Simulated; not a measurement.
# What PBEsol and HSE06 cost for Ta23HO60

The system is a supercell of composition Ta23HO60 with a charge of −2 per cell. A run at the HSE06 level (84 atoms, 1×1×1 k mesh) finished in 94 s, on 8 threads of an Intel Xeon 6975P-C (Granite Rapids), building on an earlier run. Every run below took under five minutes.

Cell: 84 atoms, edges of 13.272, 13.272 and 10.709 Å, angles of 90°, 90° and 50.9°, 17.42 Å³ per atom. Single points with forces, run with an electronic-structure code. Settings: a 1×1×1 k mesh; no spin polarisation. Hardware for each run: 8 threads of an Intel Xeon 6975P-C (Granite Rapids).
- PBEsol (plane waves to 420 eV with PAW (an earlier set); started from an earlier run): 4.2 s; gap 2.69 eV, largest force 0.027 eV/Å
- r²SCAN (plane waves to 500 eV with PAW (an earlier set)): 20 s; gap 3.12 eV, largest force 0.636 eV/Å
- HSE06 (plane waves to 420 eV with PAW (an earlier set); started from an earlier run; also populations and analysis of states): 94 s; gap 4.17 eV, largest force 0.745 eV/Å

No ratio to PBEsol is drawn for r²SCAN or HSE06, since the runs differ in settings. From PBEsol to HSE06 the gap goes from 2.69 to 4.17 eV.

The HSE06 run was launched with `dft run input.yaml --threads 8 --pin off --max-ram 19783MiB --backend cpu --events-out ev --progress --plain --runs-dir out`.

Times are wall-clock times, each measured once on a shared host, where other jobs can slow it. The times of the program are those of a development build of December 2026. Gaps lie between the cell's highest filled and lowest empty level on the k mesh. Results belong to these settings; their convergence is not shown here.
